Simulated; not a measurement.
# How long does r²SCAN take for ZnAlSiH3O?

ZnAlSiH3O has 7 atoms, and is taken here as neutral and with spin multiplicity 3, which need not be its ground state. A run at the r²SCAN-D4/def2-SVP level (96 basis functions) finished in 3.9 s, on 1 thread of an Intel Xeon 6975P-C (Granite Rapids). Every run below took under ten seconds.

Neighbour distances: Zn–O 2.05 Å, Al–O 1.60 Å, Si–H 1.46 Å. No bond of normal length joins ZnAlO and SiH3, which come within 3.08 Å. Single points, computed with an electronic-structure code. Settings: unrestricted. Each one ran with 1 thread of an Intel Xeon 6975P-C (Granite Rapids).
- r²SCAN-D4 (def2-SVP, 96 functions; no search from other starts): 3.9 s; energy −2387.69428 hartree
- HF (STO-3G, 44 functions): 8.7 s; energy −2357.60237 hartree

No ratio is drawn from the two times, since the runs differ in settings. ⟨S²⟩ of the unrestricted determinant reaches 2.48, against 2.00 for a pure spin state.

The r²SCAN-D4/def2-SVP run was launched with `dft run input.yaml --threads 1 --pin off --max-ram 2610MiB --events-out events.jsonl --progress --plain --runs-dir runs`.

Times are wall-clock times, each measured once on a shared host, where other jobs can slow it. The program was a development build of December 2026, and later builds may differ in speed. Unless noted, its times include a search for a lower state from other starts. Results belong to these settings; their convergence is not shown here.
